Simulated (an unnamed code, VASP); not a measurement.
MgSnSb2: results and run times by method

The system is a crystal of composition MgSnSb2.

Cell: 8 atoms, space group Pmn2_1, edges of 4.648, 9.253 and 6.494 Å, angles of 90°, 34.92 Å³ per atom. Single points with forces, stress and bands on a path, run with the unnamed code. Settings: a 6×4×4 k mesh; no spin polarisation. Each one ran with 2 threads of an Arm Neoverse V2.

Method  Basis        Gap (eV)  Pressure (GPa)  Largest force (eV/Å)  Wall time
PBE     PAW, 420 eV  none      1.2             0.146                 37 s
r²SCAN  PAW, 500 eV  0.04      0.0             0.001                 71 s

No cost ratio is given, since the runs differ in settings.

Another cell: 8 atoms, space group Pmn2_1, edges of 4.695, 9.426 and 6.515 Å, angles of 90°, 36.03 Å³ per atom. Single point with forces and stress, run with VASP 6.6.1. Settings: plane waves to 520 eV with PAW (Mg, Sb, Sn_d); a 4×2×4 k mesh; no spin polarisation. HSE06 result: gap 0.16 eV, pressure −1.7 GPa, largest force 0.251 eV/Å.

Starting cell: 8 atoms, space group Pmn2_1, edges of 4.597, 8.005 and 7.470 Å, angles of 90°, 34.36 Å³ per atom. Relaxation of cell and atoms, run with the unnamed code. Settings: plane waves to 500 eV with PAW; a 6×4×4 k mesh; no spin polarisation. r²SCAN+rVV10 took 3.9 min on 4 threads of an Arm Neoverse V2. Result: relaxed volume 34.40 Å³/atom, no gap.

Each step of the HSE06 run was launched with:
    mpirun -np 1 vasp_std > vasp.out

Each time is the wall time of a single run on a host shared with other jobs, which makes it rough. The times of the unnamed code are those of a development build of December 2026. Gaps are read on the k mesh, which can miss the band edges. The results hold for the settings shown, and need not be converged.
